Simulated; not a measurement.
# CH5IN2Si: results and run times by method

CH5IN2Si has 10 atoms, and is taken here as neutral and with spin multiplicity 1. A run at the CCSD(T)/def2-TZVPP level (255 basis functions) finished in 5.5 min, on 4 threads of an Arm Neoverse V2.

Neighbour distances include: Si–I 2.47 Å, Si–N 1.71 Å, Si–C 2.27 Å, C–N 1.47 Å. Single points, run with an electronic-structure code. Settings: core potential. Hardware for each run: 4 threads of an Arm Neoverse V2.

| Method | Basis | Energy (hartree) | Correlation energy (hartree) | HOMO–LUMO gap (eV) | Dipole (D) | Wall time | Notes |
| --- | --- | --- | --- | --- | --- | --- | --- |
| BLYP-D4 | def2-TZVPP (255 functions) | −737.85501 | – | 4.89 | – | 2.7 s |  |
| revPBE-D4 | def2-TZVPP (255 functions) | −737.91255 | – | 4.92 | – | 2.7 s |  |
| B97M-V | def2-TZVPP (255 functions) | −737.84456 | – | 5.44 | – | 12 s |  |
| r²SCAN-D4 | def2-TZVPP (255 functions) | −737.96195 | – | 5.46 | 1.91 | 6.5 s | also forces |
| CAM-B3LYP-D4 | def2-TZVPP (255 functions) | −737.90032 | – | 9.31 | – | 4.7 s |  |
| HSE06-D4 | def2-TZVPP (255 functions) | −737.66556 | – | 6.22 | – | 4.5 s |  |
| PBE0-D4 | def2-TZVPP (255 functions) | −737.68186 | – | 6.98 | – | 4.0 s |  |
| PBE-QIDH | def2-TZVPP (255 functions) | −737.41662 | – | – | – | 8.0 s | 12 frozen orbitals |
| MP2 | def2-QZVPP (473 functions) | −736.84056 | −1.41551 | – | – | 27 s | 12 frozen orbitals |
| RPA@PBE | def2-TZVPP (255 functions) | −737.09064 | −1.74165 | – | – | 8.0 s | 12 frozen orbitals |
| CCSD(T) | def2-TZVPP (255 functions) | −736.63859 | −1.23128 | – | – | 5.5 min | 12 frozen orbitals |

On like hardware and at like settings, PBE-QIDH/def2-TZVPP took about 3.0 times as long as BLYP-D4/def2-TZVPP, RPA@PBE/def2-TZVPP about 3.0 times and CCSD(T)/def2-TZVPP about 120 times. No ratio to BLYP-D4/def2-TZVPP is drawn for r²SCAN-D4/def2-TZVPP or MP2/def2-QZVPP, since the runs differ in settings.

The CCSD(T)/def2-TZVPP run was launched with `dft run in.yaml --threads 4 --pin off --events-out ev --progress --plain --max-ram 10444MiB`.

Each time is the wall time of a single run on a shared host, where other jobs can slow it. The times of the program are those of a development build of December 2026. Unless noted, its times include a search for a lower state from other starts. Results belong to these settings; their convergence is not shown here.
